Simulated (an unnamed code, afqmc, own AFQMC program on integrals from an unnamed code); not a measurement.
Timings for In2H2O2Cl3: PBE, CCSD(T) and more

In2H2O2Cl3 has 9 atoms, and is taken here as neutral and with spin multiplicity 2. A run at the CCSD(T)/def2-TZVPP level (316 basis functions) took 37 s in the unnamed code, on one NVIDIA H100 GPU and 1 thread of an AMD EPYC 7R13 (Zen 3).

Neighbour distances: In–In 3.38 Å, In–Cl 2.34 to 2.39 Å, In–O 2.12 to 2.19 Å, O–H 0.96 to 0.97 Å. Single points, computed with the unnamed code. Settings: unrestricted; core potential. Each run used one NVIDIA H100 GPU and 1 thread of an AMD EPYC 7R13 (Zen 3).

Method   Basis                       Energy (hartree)  Correlation energy (hartree)  Wall time  Notes
PBE      def2-TZVP (285 functions)   −1912.15406       –                             16 s
r²SCAN   def2-TZVP (285 functions)   −1912.86385       –                             20 s
B3LYP    def2-TZVP (285 functions)   −1913.04730       –                             18 s
PBE0     def2-TZVP (285 functions)   −1912.26039       –                             19 s
ωB97M-V  def2-TZVP (285 functions)   −1912.66971       –                             21 s
B2PLYP   def2-TZVP (285 functions)   −1911.83095       –                             19 s       35 frozen orbitals
MP2      def2-QZVPP (548 functions)  −1909.52166       −1.28326                      15 s       35 frozen orbitals
CCSD(T)  def2-TZVPP (316 functions)  −1909.46277       −1.27271                      37 s       35 frozen orbitals

No ratio to PBE/def2-TZVP is drawn for the higher levels, because of different settings or searches for a lower state.

The geometry is the same as above. Single point, run with afqmc (an in-house AFQMC program). Settings: def2-SVP (144 functions); unrestricted; 41 correlated electrons; integrals made beforehand. AFQMC/CISD (phaseless, with the CISD trial state; statistical error 1.01 millihartree) result: energy −1908.45655 hartree.

The CCSD(T)/def2-TZVPP run was launched with:
    dft run in.yaml --threads 1 --pin off --events-out ev --progress --plain --max-ram 24576MiB --backend cuda --devices 0, --max-vram 18GiB

Times are wall-clock times, each measured once on a host shared with other jobs, which makes it rough. Other jobs may have used the GPU too. The unnamed code was a development build of December 2026, and later builds may differ in speed. Unless noted, its times include a search for a lower state from other starts. Results belong to these settings; their convergence is not shown here.
